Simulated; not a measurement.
# What PBE and MP2 cost for Li4Si4

Li4Si4 has 8 atoms, and is taken here with a charge of −1 and with spin multiplicity 2. A run at the MP2/def2-TZVPD level (240 basis functions) finished in 7.0 s, on 4 threads of an Arm Neoverse V2, building on an earlier run.

Neighbour distances: Si–Si 2.19 to 2.50 Å, Li–Si 2.42 to 2.61 Å, Li–Li 3.08 to 3.09 Å. Single points, computed with an electronic-structure code. Settings: unrestricted; no search from other starts. Each run used 4 threads of an Arm Neoverse V2.

| Method | Basis | Energy (hartree) | Correlation energy (hartree) | Wall time | Notes |
| --- | --- | --- | --- | --- | --- |
| PBE-D4 | def2-TZVPD (240 functions) | −1187.45825 | – | 6.5 s | started from an earlier run; also forces |
| r²SCAN-D4 | def2-TZVPD (240 functions) | −1187.98845 | – | 36 s | started from an earlier run |
| HF | STO-3G (56 functions) | −1171.71221 | – | 0.40 s |  |
| B3LYP-D4 | def2-TZVPD (240 functions) | −1188.20508 | – | 14 s | started from an earlier run |
| PBE0-D4 | def2-TZVPD (240 functions) | −1187.55382 | – | 24 s | started from an earlier run |
| ωB97M-V | def2-TZVPD (240 functions) | −1187.96188 | – | 1.7 min | started from an earlier run |
| MP2 | def2-TZVPD (240 functions) | −1186.07638 | −0.55549 | 7.0 s | 20 frozen orbitals; started from an earlier run |

No ratio to PBE-D4/def2-TZVPD is drawn for the higher levels, since the runs differ in settings. The highest filled level lies above zero in at least one run, where the extra charge is then held only by the finite basis. ⟨S²⟩ of the unrestricted determinant reaches 3.14, against 0.75 for a pure spin state.

The MP2/def2-TZVPD run was launched with `dft run in.yaml --threads 4 --pin off --events-out ev --progress --plain --max-ram 4787MiB`.

Each time is the wall time of a single run on a shared host, where other jobs can slow it. The times of the program are those of a development build of December 2026. Results belong to these settings; their convergence is not shown here.
